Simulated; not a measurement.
# Si4H10S at 2 levels of theory: results, times and hardware

Si4H10S (SMILES [SiH3][Si]([SiH3])([SiH3])S) has 15 atoms, and is taken here as neutral and with spin multiplicity 3, which need not be its ground state. A run at the PBE0/def2-SVPD level (203 basis functions) needed 27 s, on 2 threads of an Intel Xeon at 2.7 GHz. Every run below took under a minute.

Neighbour distances: Si–S 2.18 Å, Si–Si 2.35 Å, S–H 1.35 Å, Si–H 1.49 to 1.50 Å. Single point, run with an electronic-structure code. Settings: def2-SVPD (203 functions); unrestricted. PBE0 took 27 s on 2 threads of an Intel Xeon at 2.7 GHz. Result: energy −1560.91727 hartree.

Another geometry was used too. Neighbour distances: Si–S 2.22 Å, Si–Si 2.34 to 2.35 Å, S–H 1.32 Å, Si–H 1.46 to 1.47 Å. Single point, run with an electronic-structure code. Settings: def2-SVP (140 functions); unrestricted; no search from other starts. r²SCAN-D4 took 6.0 s on 2 threads of an Intel Xeon at 2.7 GHz. Result: energy −1561.40704 hartree.

The PBE0/def2-SVPD run was launched with `dft run input.yaml --threads 2 --pin off --max-ram 5220MiB --events-out events.jsonl --progress --plain --runs-dir runs`.

Times are wall-clock times, each measured once on a shared host, where other jobs can slow it. The program was a development build of December 2026, and later builds may differ in speed. Unless noted, its times include a search for a lower state from other starts. Results belong to these settings; their convergence is not shown here.
